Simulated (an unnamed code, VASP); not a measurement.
# ThCeO4 at 3 levels of theory: results, times and hardware

The system is a crystal of composition ThCeO4. A run at the G₀W₀@r²SCAN level (6 atoms, 4×4×2 k mesh) needed 23 min in VASP, with 1 MPI rank on an Intel Xeon.

Cell: 6 atoms, space group P4/mmm, edges of 3.921, 3.921 and 5.542 Å, angles of 90°, 14.20 Å³ per atom. Single points, computed with VASP 6.6.1. Settings: a 4×4×2 k mesh; no spin polarisation.
- r²SCAN50 (plane waves to 800 eV with PAW (Ce, O, Th); also forces and stress): 17 min with 4 MPI ranks on an Intel Xeon 6975P-C (Granite Rapids); gap 6.94 eV, pressure −9.0 GPa, largest force 0.335 eV/Å
- G₀W₀@r²SCAN (plane waves to 500 eV with PAW (Ce_GW, O_GW, Th); 344 bands; screening to 140 eV; PRECFOCK = Fast): 23 min with 1 MPI rank on an Intel Xeon; gap 3.70 eV

No ratio is drawn from the two times, since the runs differ in hardware and settings. The 3.70 eV of G₀W₀@r²SCAN is a quasiparticle gap; its starting point has 1.88 eV. The time of r²SCAN50 includes a first step with PBE, which took 49 s. Of the 23 min for G₀W₀@r²SCAN, the GW step itself took 16 min.

The starting cell is the same as above. Relaxation at fixed volume, run with the unnamed code. Settings: plane waves to 500 eV with PAW; a 6×6×4 k mesh; no spin polarisation. r²SCAN-D4 result: gap 1.91 eV.

Each step of the G₀W₀@r²SCAN run was launched with `mpirun -np 1 vasp_std > vasp.out`.

Times are wall-clock times, each measured once on a shared host, where other jobs can slow it. Gaps are read on the k mesh, which can miss the band edges. Results belong to these settings; their convergence is not shown here.
